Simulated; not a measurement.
# Hf32CuO64 at 3 levels of theory: results, times and hardware

The system is a supercell of composition Hf32CuO64 with a charge of −1 per cell. A run at the HSE06 level (97 atoms, 1×1×1 k mesh) needed 19 s, on one NVIDIA H100 GPU and 4 threads of an AMD EPYC 7R13 (Zen 3), building on an earlier run. Every run below took under a minute.

Cell: 97 atoms, edges of 10.589, 11.438 and 10.203 Å, angles of 90°, 90° and 62.4°, 11.29 Å³ per atom. Single points with forces, run with an electronic-structure code. Settings: a 1×1×1 k mesh; no spin polarisation. Each one ran with one NVIDIA H100 GPU and 4 threads of an AMD EPYC 7R13 (Zen 3).
- PBE (plane waves to 420 eV with PAW (an earlier set); started from an earlier run): 2.1 s; gap 1.77 eV, largest force 0.010 eV/Å
- r²SCAN (plane waves to 500 eV with PAW (an earlier set)): 3.1 s; gap 1.98 eV, largest force 0.155 eV/Å
- HSE06 (plane waves to 420 eV with PAW (an earlier set); started from an earlier run; also populations and analysis of states): 19 s; gap 2.56 eV, largest force 0.212 eV/Å

No ratio to PBE is drawn for r²SCAN or HSE06, since the runs differ in settings. From PBE to HSE06 the gap goes from 1.77 to 2.56 eV.

Times are wall-clock times, each measured once on a host shared with other jobs, which makes it rough. Other jobs may have used the GPU too. The times of the program are those of a development build of December 2026. Gaps lie between the cell's highest filled and lowest empty level on the k mesh. The results hold for the settings shown, and need not be converged.
